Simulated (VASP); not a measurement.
# The cost of calculations on Sr3GeN

The system is a crystal of composition Sr3GeN. A run at the HSE06 level (5 atoms, 2×2×2 k mesh) took 9.7 min in VASP, with 1 MPI rank on an Intel Xeon Platinum 8488C (Sapphire Rapids). Every run below took under ten minutes.

Cell: 5 atoms, space group Pm-3m, edges of 5.043 Å, angles of 90°, 25.65 Å³ per atom. Single points with fields on a grid, run with VASP 6.6.1. Settings: no spin polarisation.

| Method | Basis | k mesh | Gap (eV) | Pressure (GPa) | Wall time | Hardware |
| --- | --- | --- | --- | --- | --- | --- |
| PBE | PAW (Ge_d, N, Sr_sv), 600 eV | 5×5×5 | none | 4.2 | 75 s | 1 MPI rank, AMD EPYC 7R13 (Zen 3) |
| HSE06 | PAW (Ge_d, N, Sr_sv), 520 eV | 2×2×2 | none | 3.7 | 9.7 min | 1 MPI rank, Intel Xeon Platinum 8488C (Sapphire Rapids) |

No cost ratio is given, since the runs differ in hardware and settings. The time of HSE06 includes a first step with PBE, which took 22 s. A busy host probably lengthened the run of PBE.

Each step of the HSE06 run was launched with `mpirun -np 1 vasp_std > vasp.out`.

Each time is the wall time of a single run on a shared host, where other jobs can slow it. The 2×2×2 mesh is coarse, and a denser one would cost more. The results hold for the settings shown, and need not be converged.
